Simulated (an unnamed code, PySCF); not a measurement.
Timings for CF4: PBE, CCSD(T) and more

CF4 has 5 atoms, and is taken here with a charge of +1 and with spin multiplicity 2. A run at the CCSD(T)/def2-SVP level (70 basis functions) took 26 s in the unnamed code, on 1 thread of an Arm Neoverse V2.

Neighbour distances: C–F 1.23 Å. No bond of normal length joins CF3 and F, which come within 2.39 Å. Single points, computed with the unnamed code. Settings: def2-SVP (70 functions); unrestricted. Each run used 1 thread of an Arm Neoverse V2.

Method     Energy (hartree)  Correlation energy (hartree)  Wall time  Notes
BLYP       −436.59477        –                             26 s
PBE        −436.21905        –                             23 s
r²SCAN     −436.44383        –                             85 s
HF         −434.82277        –                             5.4 s
B3LYP      −436.62324        –                             21 s
CAM-B3LYP  −436.51805        –                             33 s
PBE0-D4    −436.21534        –                             23 s
B2PLYP     −436.30478        –                             43 s       5 frozen orbitals
MP2        −435.63127        −0.80849                      8.7 s      5 frozen orbitals
RPA@PBE    −435.97922        −1.21153                      68 s       5 frozen orbitals
CCSD(T)    −435.66506        −0.84228                      26 s       5 frozen orbitals

No ratio to PBE is drawn for the higher levels, because of different settings or searches for a lower state. MP2 gives 96 % of the correlation energy of CCSD(T).

Another geometry was used too. Neighbour distances: C–F 1.23 Å. No bond of normal length joins CF3 and F, which come within 2.49 Å. Single points, run with PySCF 2.14.0. Settings: unrestricted; density fitting. Each one ran with 4 threads of an Intel Xeon Platinum 8259CL (Cascade Lake).

Method     Basis                       Energy (hartree)  Correlation energy (hartree)  Notes
PBE-D4     def2-TZVPP (155 functions)  −436.74848        –
r²SCAN-D4  def2-TZVPP (155 functions)  −436.98503        –
B3LYP-D4   def2-TZVPP (155 functions)  −437.15983        –
PBE-QIDH   def2-TZVPP (155 functions)  −436.68894        –                             5 frozen orbitals
MP2        def2-TZVPP (155 functions)  −436.44679        −1.06938                      5 frozen orbitals
CCSD(T)    def2-SVP (70 functions)     −435.66559        −0.84186                      5 frozen orbitals

The CCSD(T)/def2-SVP (unnamed code) run was launched with:
    dft run run.yaml --threads 1 --pin off --max-ram 3480MiB --events-out events.jsonl --progress --plain --runs-dir runs

Times are wall-clock times, each measured once on a shared host, where other jobs can slow it. The unnamed code was a development build of December 2026, and later builds may differ in speed. Unless noted, its times include a search for a lower state from other starts. Results belong to these settings; their convergence is not shown here.
